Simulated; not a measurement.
# How long does CCSD(T) take for MgAlH2?

MgAlH2 has 4 atoms, and is taken here as neutral and with spin multiplicity 2. A run at the CCSD(T)/def2-TZVPP level (102 basis functions) took 17 s, on 2 threads of an Arm Neoverse N1.

Neighbour distances: Mg–Al 2.74 Å, Al–H 1.61 Å, Mg–H 1.71 Å. Single points, run with an electronic-structure code. Settings: def2-TZVPP (102 functions); unrestricted. Each run used 2 threads of an Arm Neoverse N1.

| Method | Energy (hartree) | Correlation energy (hartree) | Wall time | Notes |
| --- | --- | --- | --- | --- |
| PBE-D4 | −443.37566 | – | 3.5 s |  |
| r²SCAN-D4 | −443.58112 | – | 9.0 s |  |
| B3LYP-D4 | −443.69100 | – | 2.9 s |  |
| PBE0-D4 | −443.41832 | – | 2.7 s |  |
| ωB97M-V | −443.59492 | – | 12 s |  |
| CCSD(T) | −442.93624 | −0.29847 | 17 s | 6 frozen orbitals |

No ratio to PBE-D4 is drawn for the higher levels, because of different settings or searches for a lower state.

The CCSD(T) run was launched with `dft run in.yaml --threads 2 --pin off --events-out ev --progress --plain --max-ram 4352MiB`.

Times are wall-clock times, each measured once on a shared host, where other jobs can slow it. The times of the program are those of a development build of December 2026. Unless noted, its times include a search for a lower state from other starts. The results hold for the settings shown, and need not be converged.
